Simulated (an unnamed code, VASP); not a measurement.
The cost of calculations on Al49N47

The system is a supercell of composition Al49N47 with a charge of +2 per cell. A run at the HSE06 level (96 atoms, 1×1×1 shifted k mesh) finished in 14 s in the unnamed code, on one NVIDIA GB200 GPU and 8 threads of an Arm Neoverse V2.

Cell: 96 atoms, edges of 9.341, 10.787 and 9.967 Å, angles of 90°, 10.46 Å³ per atom. Single point with forces, populations and analysis of states, computed with the unnamed code. Settings: plane waves to 420 eV with PAW; a 1×1×1 shifted k mesh; no spin polarisation; symmetry off. HSE06 took 14 s on one NVIDIA GB200 GPU and 8 threads of an Arm Neoverse V2. Result: gap 1.77 eV, largest force 0.222 eV/Å.

The cell is the same as above. Single point with forces and stress, run with VASP 6.6.1. Settings: plane waves to 520 eV with PAW (Al, N); a 1×1×1 shifted k mesh; no spin polarisation; symmetry off; PBEsol. Result: largest force 0.036 eV/Å.

The HSE06 run was launched with:
    dft run in.yaml --threads 8 --pin off --max-ram 118750MiB --runs-dir r --events-out ev --progress --plain --backend cuda --devices 0, --max-vram 170GiB

Each time is the wall time of a single run on a shared host, where other jobs can slow it. Other jobs may have used the GPU too. The unnamed code was a development build of December 2026, and later builds may differ in speed. Gaps lie between the cell's highest filled and lowest empty level on the k mesh. The results hold for the settings shown, and need not be converged.
